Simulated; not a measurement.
# C2H8N2Si: results and run times by method

C2H8N2Si (SMILES CN(C)[Si]N) has 13 atoms, and is taken here as neutral and with spin multiplicity 1. A run at the CCSD(T)/def2-TZVPP level (278 basis functions) took 4.5 min, on 4 threads of an Arm Neoverse V1.

Neighbour distances: Si–N 1.72 to 1.73 Å, C–N 1.44 to 1.45 Å, N–H 1.01 Å, C–H 1.09 to 1.10 Å. Single points, computed with an electronic-structure code. Each run used 4 threads of an Arm Neoverse V1.

| Method | Basis | Energy (hartree) | Correlation energy (hartree) | HOMO–LUMO gap (eV) | Dipole (D) | Wall time | Notes |
| --- | --- | --- | --- | --- | --- | --- | --- |
| LDA | def2-TZVPP (278 functions) | −477.31905 | – | 4.00 | – | 1.6 s |  |
| revPBE-D4 | def2-TZVPP (278 functions) | −480.04231 | – | 4.07 | – | 2.6 s |  |
| B97M-V | def2-TZVPP (278 functions) | −480.03972 | – | 4.47 | – | 13 s |  |
| r²SCAN-D4 | def2-TZVPP (278 functions) | −479.99212 | – | 4.37 | 2.24 | 6.0 s | also forces |
| HSE06-D4 | def2-TZVPP (278 functions) | −479.77238 | – | 5.16 | – | 4.1 s |  |
| LC-ωPBE | def2-TZVPP (278 functions) | −479.91741 | – | 10.63 | – | 3.3 s |  |
| PBE0-D4 | def2-TZVPP (278 functions) | −479.79020 | – | 5.93 | – | 4.0 s |  |
| B2PLYP | def2-TZVPP (278 functions) | −479.84851 | – | – | – | 8.5 s | 9 frozen orbitals |
| MP2 | def2-QZVPP (538 functions) | −479.29187 | −0.94457 | – | – | 35 s | 9 frozen orbitals |
| RPA@PBE | def2-TZVPP (278 functions) | −479.73809 | −1.46536 | – | – | 8.0 s | 9 frozen orbitals |
| CCSD(T) | def2-TZVPP (278 functions) | −479.29742 | −0.96860 | – | – | 4.5 min | 9 frozen orbitals |

At the same numerical settings on the same kind of machine, B2PLYP/def2-TZVPP took about 5.2 times as long as LDA/def2-TZVPP, RPA@PBE/def2-TZVPP about 4.9 times and CCSD(T)/def2-TZVPP about 160 times. No ratio to LDA/def2-TZVPP is drawn for r²SCAN-D4/def2-TZVPP or MP2/def2-QZVPP, since the runs differ in settings.

The CCSD(T)/def2-TZVPP run was launched with `dft run in.yaml --threads 4 --pin off --events-out ev --progress --plain --max-ram 10444MiB`.

Times are wall-clock times, each measured once on a host shared with other jobs, which makes it rough. The times of the program are those of a development build of December 2026. Unless noted, its times include a search for a lower state from other starts. Results belong to these settings; their convergence is not shown here.
